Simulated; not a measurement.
# The cost of calculations on PtZnP2Te3

The system is a crystal of composition PtZnP2Te3. A run at the r²SCAN level (7 atoms, 6×6×6 k mesh) finished in 83 s, on 1 thread of an Intel Xeon at 2.5 GHz (Skylake/Cascade Lake).

Cell: 7 atoms, space group R-3m, edges of 5.694 Å, angles of 81.1°, 25.52 Å³ per atom. Single points with forces and stress, run with an electronic-structure code. Settings: a 6×6×6 k mesh; no spin polarisation. Hardware for each run: 1 thread of an Intel Xeon at 2.5 GHz (Skylake/Cascade Lake).

| Method | Basis | Gap (eV) | Pressure (GPa) | Largest force (eV/Å) | Wall time | Notes |
| --- | --- | --- | --- | --- | --- | --- |
| PBE | PAW, 420 eV | none | 0.0 | 0.003 | 5.3 min | also bands on a path, DOS, Bader charges, populations and fields on a grid |
| r²SCAN | PAW, 500 eV | none | −1.4 | 0.074 | 83 s |  |

No cost ratio is given, since the runs differ in settings.

The r²SCAN run was launched with `dft run input.yaml --threads 1 --pin off --max-ram 2560MiB --backend cpu --events-out ev --progress --plain --runs-dir out`.

Each time is the wall time of a single run on a host shared with other jobs, which makes it rough. The times of the program are those of a development build of December 2026. The results hold for the settings shown, and need not be converged.
